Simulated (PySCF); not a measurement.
# C7H6O2: results and run times by method

C7H6O2 (SMILES C#CC1CC1=COC=O) has 15 atoms, and is taken here as neutral and with spin multiplicity 1. An NMR calculation at the PBE0/pcSseg-1 level (183 basis functions) needed 24 s in PySCF, on 1 thread of an Intel Xeon at 2.6 GHz.

Neighbour distances: C–O 1.20 to 1.39 Å, C–C 1.20 to 1.52 Å, C–H 1.05 to 1.10 Å. NMR calculations, run with PySCF 2.14.0 (with in-house routines). Settings: density fitting. Each one ran with 1 thread of an Intel Xeon at 2.6 GHz.

| Method | Basis | Mean C shielding (ppm) | Mean H shielding (ppm) | HOMO–LUMO gap (eV) | Wall time | Notes |
| --- | --- | --- | --- | --- | --- | --- |
| B97-D | 3-21G (93 functions) | 134.2 | 29.11 | 4.77 | 14 s | also field gradients and a triplet excitation |
| OLYP | def2-SVP (156 functions) | 116.2 | 28.17 | 4.61 | 28 s |  |
| PBE0 | pcSseg-1 (183 functions) | 101.4 | 27.69 | 6.77 | 24 s | continuum solvent, benzene |

No ratio to B97-D/3-21G is drawn for PBE0/pcSseg-1, since the runs differ in settings.

Each time is the wall time of a single run on a shared host, where other jobs can slow it. The results hold for the settings shown, and need not be converged.
